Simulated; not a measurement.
# Timings for BSi2H7S: PBE, CCSD(T) and more

BSi2H7S has 11 atoms, and is taken here as neutral and with spin multiplicity 1. A run at the CCSD(T)/def2-TZVPP level (255 basis functions) finished in 89 s, on 4 threads of an Arm Neoverse V1. Every run below took under five minutes.

Neighbour distances include: Si–S 2.27 Å, Si–Si 2.33 Å, B–S 2.03 Å, B–Si 1.97 Å. Single points, run with an electronic-structure code. Each one ran with 4 threads of an Arm Neoverse V1.

| Method | Basis | Energy (hartree) | Correlation energy (hartree) | HOMO–LUMO gap (eV) | Dipole (D) | Wall time | Notes |
| --- | --- | --- | --- | --- | --- | --- | --- |
| PBE-D4 | def2-TZVPP (255 functions) | −1005.75566 | – | 4.12 | 1.79 | 2.6 s | also forces |
| r²SCAN-D4 | def2-TZVPP (255 functions) | −1006.17176 | – | 4.51 | 1.80 | 5.5 s | also forces |
| PBE0-D4 | def2-TZVPP (255 functions) | −1005.85550 | – | 5.95 | – | 3.5 s |  |
| ωB97M-V | def2-TZVPP (255 functions) | −1006.16790 | – | 9.75 | 1.85 | 14 s | also forces |
| ωB97X-V | def2-TZVPP (255 functions) | −1006.11058 | – | 10.13 | – | 8.5 s |  |
| B2PLYP | def2-TZVPP (255 functions) | −1005.86051 | – | – | – | 5.5 s | 16 frozen orbitals |
| MP2 | def2-QZVPP (477 functions) | −1004.80041 | −0.59381 | – | – | 22 s | 16 frozen orbitals |
| CCSD(T) | def2-TZVPP (255 functions) | −1004.82333 | −0.64669 | – | – | 89 s | 16 frozen orbitals |

At the same numerical settings on the same kind of machine, r²SCAN-D4/def2-TZVPP took about 2.1 times as long as PBE-D4/def2-TZVPP, and ωB97M-V/def2-TZVPP about 5.2 times. No ratio to PBE-D4/def2-TZVPP is drawn for the other higher levels, since the runs differ in settings.

Neighbour distances at the start include: Si–S 2.32 Å, Si–Si 2.35 Å, B–S 2.03 Å, B–Si 1.98 Å. Geometry optimisations, run with an electronic-structure code.

| Method | Basis | Energy (hartree) | Dipole (D) | Wall time | Hardware |
| --- | --- | --- | --- | --- | --- |
| PBE-D4 | def2-SVP (103 functions) | −1005.38152 | 1.91 | 68 s | 1 thread, Intel Xeon at 2.5 GHz (Skylake/Cascade Lake) |
| r²SCAN-D4 | def2-SVP (103 functions) | −1005.80299 | 1.93 | 3.0 min | 1 thread, Intel Xeon at 2.5 GHz (Skylake/Cascade Lake) |
| PBE0-D4 | def2-TZVP (184 functions) | −1005.85378 | 1.86 | 27 s | 4 threads, Arm Neoverse V1 |

No ratio to PBE-D4/def2-SVP is drawn for r²SCAN-D4/def2-SVP or PBE0-D4/def2-TZVP, because of different hardware or settings or possibly different numbers of steps. A busy host probably lengthened the runs of PBE-D4/def2-SVP and r²SCAN-D4/def2-SVP.

The CCSD(T)/def2-TZVPP run was launched with `dft run in.yaml --threads 4 --pin off --events-out ev --progress --plain --max-ram 10444MiB`.

Each time is the wall time of a single run on a shared host, where other jobs can slow it. The times of the program are those of a development build of December 2026. Unless noted, its times include a search for a lower state from other starts. Results belong to these settings; their convergence is not shown here.
